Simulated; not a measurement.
# What r²SCAN and CCSD(T) cost for C5H7AlO

C5H7AlO (SMILES [CH][C][Al-2]([CH3])[O][CH+][CH2+]) has 14 atoms, and is taken here as neutral and with spin multiplicity 1. A run at the CCSD(T)/def2-SVP level (137 basis functions) took 11 s, on 2 threads of an Intel Xeon 6975P-C (Granite Rapids). Every run below took under a minute.

Neighbour distances include: Al–O 1.73 Å, Al–C 1.92 to 1.94 Å, C–O 1.35 Å, C–C 1.23 to 1.35 Å. Single points, run with an electronic-structure code. Each run used 2 threads of an Intel Xeon 6975P-C (Granite Rapids).

| Method | Basis | Energy (hartree) | Correlation energy (hartree) | HOMO–LUMO gap (eV) | Dipole (D) | Wall time | Notes |
| --- | --- | --- | --- | --- | --- | --- | --- |
| PBE0 | def2-SVPD (203 functions) | −511.67608 | – | 5.36 | 1.25 | 5.4 s | also forces |
| MP2 | def2-TZVPP (326 functions) | −511.40506 | −1.10542 | – | – | 14 s | 11 frozen orbitals |
| CCSD(T) | def2-SVP (137 functions) | −510.89382 | −0.98784 | – | – | 11 s | 11 frozen orbitals |

No ratio to PBE0/def2-SVPD is drawn for MP2/def2-TZVPP or CCSD(T)/def2-SVP, since the runs differ in settings.

Another geometry was used too. Neighbour distances include: Al–O 1.66 Å, Al–C 1.95 to 1.99 Å, C–O 1.34 Å, C–C 1.21 to 1.32 Å. Single point, computed with an electronic-structure code. Settings: def2-SVP (137 functions); no search from other starts. r²SCAN-D4 took 1.9 s on 2 threads of an Intel Xeon 6975P-C (Granite Rapids). Result: energy −511.90734 hartree, HOMO–LUMO gap 4.16 eV.

The CCSD(T)/def2-SVP run was launched with `dft run input.yaml --threads 2 --pin off --max-ram 5220MiB --events-out events.jsonl --progress --plain --runs-dir runs`.

Each time is the wall time of a single run on a shared host, where other jobs can slow it. The times of the program are those of a development build of December 2026. Unless noted, its times include a search for a lower state from other starts. The results hold for the settings shown, and need not be converged.
